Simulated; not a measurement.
# The cost of calculations on SiNH2S

SiNH2S has 5 atoms, and is taken here as neutral and with spin multiplicity 2. A run at the CCSD(T)/def2-TZVPP level (143 basis functions) took 42 s, on 2 threads of an Arm Neoverse V2.

Neighbour distances: Si–S 2.06 Å, N–S 1.74 Å, N–H 1.02 Å. Single points, computed with an electronic-structure code. Settings: def2-TZVPP (143 functions); unrestricted. Each run used 2 threads of an Arm Neoverse V2.

| Method | Energy (hartree) | Correlation energy (hartree) | Wall time | Notes |
| --- | --- | --- | --- | --- |
| PBE-D4 | −743.25724 | – | 2.5 s |  |
| r²SCAN-D4 | −743.54582 | – | 6.0 s |  |
| B3LYP-D4 | −743.67365 | – | 3.4 s |  |
| PBE0-D4 | −743.30934 | – | 3.1 s |  |
| ωB97M-V | −743.56633 | – | 12 s |  |
| CCSD(T) | −742.59829 | −0.52889 | 42 s | 11 frozen orbitals |

No ratio to PBE-D4 is drawn for the higher levels, because of different settings or searches for a lower state.

The CCSD(T) run was launched with `dft run in.yaml --threads 2 --pin off --events-out ev --progress --plain --max-ram 4352MiB`.

Times are wall-clock times, each measured once on a shared host, where other jobs can slow it. The times of the program are those of a development build of December 2026. Unless noted, its times include a search for a lower state from other starts. The results hold for the settings shown, and need not be converged.
